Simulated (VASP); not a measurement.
# How long does r²SCAN take for Ru2GaAl4?

The system is a crystal of composition Ru2GaAl4. A run at the r²SCAN level (14 atoms, 4×4×12 k mesh) needed 27 min in VASP, with 1 MPI rank on an Intel Xeon.

Cell: 14 atoms, space group P4/mbm, edges of 8.690, 8.690 and 2.837 Å, angles of 90°, 15.30 Å³ per atom. Single points with forces and stress, computed with VASP 6.6.1. Settings: a 4×4×12 k mesh; no spin polarisation.
- PBE (plane waves to 500 eV with PAW (Al, Ga_d, Ru_pv)): 8.2 min with 1 MPI rank on an AMD EPYC (Zen 5); no gap, pressure 0.0 GPa, largest force 0.008 eV/Å
- r²SCAN (plane waves to 550 eV with PAW (Al, Ga_d, Ru_pv); also fields on a grid): 27 min with 1 MPI rank on an Intel Xeon; no gap, pressure −3.1 GPa, largest force 0.080 eV/Å

No ratio is drawn from the two times, since the runs differ in hardware and settings. The time of r²SCAN includes a first step with PBE, which took 7.7 min.

Each step of the r²SCAN run was launched with `mpirun -np 1 vasp_std > vasp.out`.

Times are wall-clock times, each measured once on a shared host, where other jobs can slow it. The results hold for the settings shown, and need not be converged.
